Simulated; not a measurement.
Ti2H4: results and run times by method

Ti2H4 has 6 atoms, and is taken here as neutral and with spin multiplicity 3, which need not be its ground state. A run at the RPA@PBE/def2-TZVP level (114 basis functions) took 2.5 s, on 4 threads of an Intel Xeon Platinum 8488C (Sapphire Rapids), building on an earlier run. Every run below took under a minute.

Neighbour distances: Ti–Ti 2.25 Å, Ti–H 1.80 to 1.89 Å. Single points, computed with an electronic-structure code. Settings: unrestricted; no search from other starts. Each run used 4 threads of an Intel Xeon Platinum 8488C (Sapphire Rapids).

Method        Basis                      Energy (hartree)  Correlation energy (hartree)  Wall time  Notes
BLYP-D4       def2-TZVP (114 functions)  −1701.25787       –                             2.8 s      started from an earlier run
PBE-D4        def2-TZVP (114 functions)  −1700.75411       –                             3.0 s      started from an earlier run
B97M-V        def2-TZVP (114 functions)  −1700.77943       –                             12 s       started from an earlier run
r²SCAN-D4     def2-TZVP (114 functions)  −1701.13351       –                             6.5 s      started from an earlier run
HF            6-31G (62 functions)       −1698.90108       –                             1.6 s
B3LYP-D4      6-31G (62 functions)       −1701.07278       –                             3.4 s
CAM-B3LYP-D4  def2-TZVP (114 functions)  −1701.23940       –                             5.5 s      started from an earlier run
HSE06-D4      def2-TZVP (114 functions)  −1700.76257       –                             4.1 s      started from an earlier run
B2PLYP        def2-TZVP (114 functions)  −1700.79539       –                             4.3 s      10 frozen orbitals; started from an earlier run
RPA@PBE       def2-TZVP (114 functions)  −1700.09462       −1.24137                      2.5 s      10 frozen orbitals; started from an earlier run

With matching settings and hardware, B3LYP-D4/6-31G took about 2.1 times as long as HF/6-31G. No ratio to HF/6-31G is drawn for the other higher levels, since the runs differ in settings. ⟨S²⟩ of the unrestricted determinant reaches 2.94, against 2.00 for a pure spin state.

The RPA@PBE/def2-TZVP run was launched with:
    dft run in.yaml --threads 4 --pin off --events-out ev --progress --plain --max-ram 3916MiB

Times are wall-clock times, each measured once on a host shared with other jobs, which makes it rough. The times of the program are those of a development build of December 2026. The results hold for the settings shown, and need not be converged.
